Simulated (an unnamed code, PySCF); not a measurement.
# Timings for C5H7F3S: r²SCAN, CCSD(T) and more

C5H7F3S (SMILES CC1SC1CC(F)(F)F) has 16 atoms, and is taken here as neutral and with spin multiplicity 1. A run at the CCSD(T)/def2-SVP level (165 basis functions) finished in 98 s in the unnamed code, on 4 threads of an Arm Neoverse V1.

Neighbour distances: C–S 1.81 to 1.82 Å, C–F 1.33 to 1.34 Å, C–C 1.49 to 1.51 Å, C–H 1.10 Å. Single points, computed with the unnamed code. Each run used 4 threads of an Arm Neoverse V1.

| Method | Basis | Energy (hartree) | Correlation energy (hartree) | Wall time | Notes |
| --- | --- | --- | --- | --- | --- |
| MP2 | def2-TZVPP (388 functions) | −891.23200 | −1.75280 | 19 s | 13 frozen orbitals |
| CCSD(T) | def2-SVP (165 functions) | −890.22302 | −1.46832 | 98 s | 13 frozen orbitals |

No cost ratio is given, since the runs differ in settings.

Another geometry was used too. Neighbour distances: C–S 1.81 Å, C–F 1.34 Å, C–C 1.49 to 1.52 Å, C–H 1.09 Å. NMR calculation, computed with PySCF 2.14.0 (with in-house routines). Settings: pcSseg-1 (195 functions); density fitting; PBE0. Result: mean C shielding 133.0 ppm, mean H shielding 29.48 ppm, HOMO–LUMO gap 6.85 eV.

Neighbour distances: C–S 1.81 Å, C–F 1.34 Å, C–C 1.49 to 1.52 Å, C–H 1.09 Å. Single point, run with the unnamed code. Settings: def2-SVP (165 functions); no search from other starts. r²SCAN-D4 took 2.8 s on 4 threads of an Arm Neoverse V1. Result: energy −891.70857 hartree.

The CCSD(T)/def2-SVP run was launched with `dft run input.yaml --threads 4 --pin off --max-ram 7830MiB --events-out events.jsonl --progress --plain --runs-dir runs`.

Each time is the wall time of a single run on a shared host, where other jobs can slow it. The times of the unnamed code are those of a development build of December 2026. Unless noted, its times include a search for a lower state from other starts. Results belong to these settings; their convergence is not shown here.
